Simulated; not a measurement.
# C2HSSi at 6 levels of theory: results, times and hardware

C2HSSi has 5 atoms, and is taken here as neutral and with spin multiplicity 2. A run at the CCSD(T)/def2-TZVPP level (160 basis functions) finished in 75 s, on 2 threads of an Arm Neoverse V1.

Neighbour distances: C–S 1.70 Å, Si–C 1.82 to 1.89 Å, C–C 1.32 Å, S–H 1.35 Å. Single points, computed with an electronic-structure code. Settings: def2-TZVPP (160 functions); unrestricted. Each one ran with 2 threads of an Arm Neoverse V1.
- PBE-D4: 2.8 s; energy −763.99840 hartree
- r²SCAN-D4: 7.5 s; energy −764.30555 hartree
- B3LYP-D4: 4.2 s; energy −764.44730 hartree
- PBE0-D4: 4.6 s; energy −764.05299 hartree
- ωB97M-V: 14 s; energy −764.34003 hartree
- CCSD(T) (12 frozen orbitals): 75 s; energy −763.30825 hartree, correlation energy −0.61381 hartree

No ratio to PBE-D4 is drawn for the higher levels, because of different settings or searches for a lower state.

The CCSD(T) run was launched with `dft run in.yaml --threads 2 --pin off --events-out ev --progress --plain --max-ram 4352MiB`.

Each time is the wall time of a single run on a shared host, where other jobs can slow it. The times of the program are those of a development build of December 2026. Unless noted, its times include a search for a lower state from other starts. Results belong to these settings; their convergence is not shown here.
